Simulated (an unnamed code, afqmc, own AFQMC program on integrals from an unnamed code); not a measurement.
Si3PH9: results and run times by method

Si3PH9 has 13 atoms, and is taken here as neutral and with spin multiplicity 1. A run at the CCSD(T)/def2-QZVPP level (550 basis functions) needed 22 s in the unnamed code, on one NVIDIA H100 GPU and 2 threads of an AMD EPYC 7R13 (Zen 3).

Neighbour distances: Si–P 2.26 Å, Si–H 1.49 to 1.50 Å. Single points, computed with the unnamed code.

Method   Basis                       Energy (hartree)  Correlation energy (hartree)  Wall time  Hardware                                            Notes
PBE      def2-TZVP (202 functions)   −1214.65905       –                             4.5 s      2 threads, AMD EPYC 7R13 (Zen 3)                    unrestricted
r²SCAN   def2-TZVP (202 functions)   −1215.17854       –                             10 s       2 threads, AMD EPYC 7R13 (Zen 3)                    unrestricted
HF       def2-TZVP (202 functions)   −1212.83038       –                             3.6 s      1 × NVIDIA H100 + 2 threads, AMD EPYC 7R13 (Zen 3)  unrestricted
B3LYP    def2-TZVP (202 functions)   −1215.37776       –                             7.0 s      2 threads, AMD EPYC 7R13 (Zen 3)                    unrestricted
PBE0     def2-TZVP (202 functions)   −1214.78590       –                             9.0 s      2 threads, AMD EPYC 7R13 (Zen 3)                    unrestricted
ωB97M-V  def2-TZVP (202 functions)   −1215.17195       –                             22 s       2 threads, AMD EPYC 7R13 (Zen 3)                    unrestricted
B2PLYP   def2-TZVP (202 functions)   −1214.77828       –                             9.0 s      2 threads, AMD EPYC 7R13 (Zen 3)                    20 frozen orbitals; unrestricted
CCSD(T)  def2-TZVPP (294 functions)  −1213.48229       −0.65043                      3.2 s      1 × NVIDIA H100 + 2 threads, AMD EPYC 7R13 (Zen 3)  20 frozen orbitals
CCSD(T)  def2-QZVPP (550 functions)  −1213.55437       −0.68582                      22 s       1 × NVIDIA H100 + 2 threads, AMD EPYC 7R13 (Zen 3)  20 frozen orbitals

No ratio to PBE/def2-TZVP is drawn for the higher levels, because of different hardware or settings or searches for a lower state.

The geometry is the same as above. Single point, computed with afqmc (an in-house AFQMC program). Settings: def2-TZVP (202 functions); 26 correlated electrons; integrals made beforehand; AFQMC/CISD (phaseless, with the CISD trial state; statistical error 0.66 millihartree). Result: energy −1213.45535 hartree.

Neighbour distances at the start: Si–P 2.22 Å, Si–H 1.46 to 1.47 Å. Geometry optimisation, computed with the unnamed code. Settings: def2-SVP (117 functions). PBE0 took 6.0 s on one NVIDIA H100 GPU and 2 threads of an AMD EPYC 7R13 (Zen 3). Result: energy −1214.36254 hartree, dipole 0.77 D.

The CCSD(T)/def2-QZVPP run was launched with:
    dft run in.yaml --threads 2 --pin off --events-out ev --progress --plain --max-ram 49920MiB --backend cuda --devices 0, --max-vram 37GiB

Each time is the wall time of a single run on a host shared with other jobs, which makes it rough. Other jobs may have used the GPU too. The times of the unnamed code are those of a development build of December 2026. Unless noted, its times include a search for a lower state from other starts. The results hold for the settings shown, and need not be converged.
